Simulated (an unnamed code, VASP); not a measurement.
# Timings for KAg3S2: PBE and r²SCAN

The system is a periodic cell of composition KAg3S2. A run at the r²SCAN level (24 atoms, 4×4×4 k mesh) finished in 2.9 min in the unnamed code, on 1 thread of an Intel Xeon Platinum 8259CL (Cascade Lake).

Cell: 24 atoms, space group Fd-3m, edges of 9.437 Å, angles of 60°, 24.76 Å³ per atom. Single points with forces, stress, populations, fields on a grid and field gradients, run with the unnamed code. Settings: a 4×4×4 k mesh; no spin polarisation. Hardware for each run: 1 thread of an Intel Xeon Platinum 8259CL (Cascade Lake).
- PBE (plane waves to 420 eV with PAW): 76 s; gap 1.32 eV, pressure −0.4 GPa, largest force 0.115 eV/Å
- r²SCAN (plane waves to 500 eV with PAW): 2.9 min; gap 1.70 eV, pressure −1.6 GPa, largest force 0.145 eV/Å

No cost ratio is given, since the runs differ in settings.

The cell is the same as above. Single point with forces, stress and field gradients, computed with VASP 6.6.1. Settings: plane waves to 440 eV with PAW (Ag, K_sv, S); a 4×4×4 k mesh; no spin polarisation; r²SCAN on one NVIDIA H100 GPU and 1 MPI rank on an AMD EPYC 7R13 (Zen 3). Result: gap 1.69 eV, pressure −1.8 GPa, largest force 0.188 eV/Å.

The r²SCAN (unnamed code) run was launched with `dft run input.yaml --threads 1 --pin off --max-ram 2560MiB --backend cpu --events-out ev --progress --plain --runs-dir out`.

Times are wall-clock times, each measured once on a host shared with other jobs, which makes it rough. The times of the unnamed code are those of a development build of December 2026. Gaps are read on the k mesh, which can miss the band edges. The results hold for the settings shown, and need not be converged.
